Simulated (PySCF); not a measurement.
# The cost of calculations on ZrN4H9F

ZrN4H9F has 15 atoms, and is taken here as neutral and with spin multiplicity 1. A run at the CCSD(T)/def2-SVP level (146 basis functions) finished in 5.9 min in PySCF, on 8 threads of an Arm Neoverse N1. Every run below took under ten minutes.

Neighbour distances: Zr–F 1.96 Å, Zr–N 2.05 to 2.51 Å, N–H 1.01 Å. Single points, computed with PySCF 2.14.0. Settings: density fitting; core potential. Hardware for each run: 8 threads of an Arm Neoverse N1.

| Method | Basis | Energy (hartree) | Correlation energy (hartree) | HOMO–LUMO gap (eV) | Dipole (D) | Wall time | Notes |
| --- | --- | --- | --- | --- | --- | --- | --- |
| PBE-D4 | def2-TZVPP (337 functions) | −371.36227 | – | 4.20 | 3.55 | 35 s |  |
| SVWN5 | def2-TZVPP (337 functions) | −369.13393 | – | 4.29 | 3.59 | 27 s |  |
| r²SCAN-D4 | def2-TZVPP (337 functions) | −371.57048 | – | 5.02 | 3.64 | 75 s |  |
| B3LYP-D4 | def2-TZVPP (337 functions) | −371.75272 | – | 5.71 | 3.66 | 32 s |  |
| PBE0-D4 | def2-TZVPP (337 functions) | −371.34428 | – | 6.24 | 3.68 | 29 s |  |
| ωB97M-V | def2-TZVPP (337 functions) | −371.50065 | – | 9.62 | 3.72 | 1.9 min |  |
| PBE-QIDH | def2-TZVPP (337 functions) | −371.24055 | – | – | – | 32 s | 5 frozen orbitals |
| MP2 | def2-TZVPP (337 functions) | −370.88603 | −1.50288 | – | – | 13 s | 5 frozen orbitals |
| CCSD(T) | def2-SVP (146 functions) | −370.20183 | −1.22906 | – | – | 5.9 min | 5 frozen orbitals |

With matching settings and hardware, ωB97M-V/def2-TZVPP took about 3.3 times as long as PBE-D4/def2-TZVPP, PBE-QIDH/def2-TZVPP about as long and MP2/def2-TZVPP about 0.37 times. A ratio under one can come from fewer iterations or a quieter host. No ratio to PBE-D4/def2-TZVPP is drawn for CCSD(T)/def2-SVP, since the runs differ in settings.

The CCSD(T)/def2-SVP run was launched with `python input.py`.

Times are wall-clock times, each measured once on a shared host, where other jobs can slow it. The results hold for the settings shown, and need not be converged.
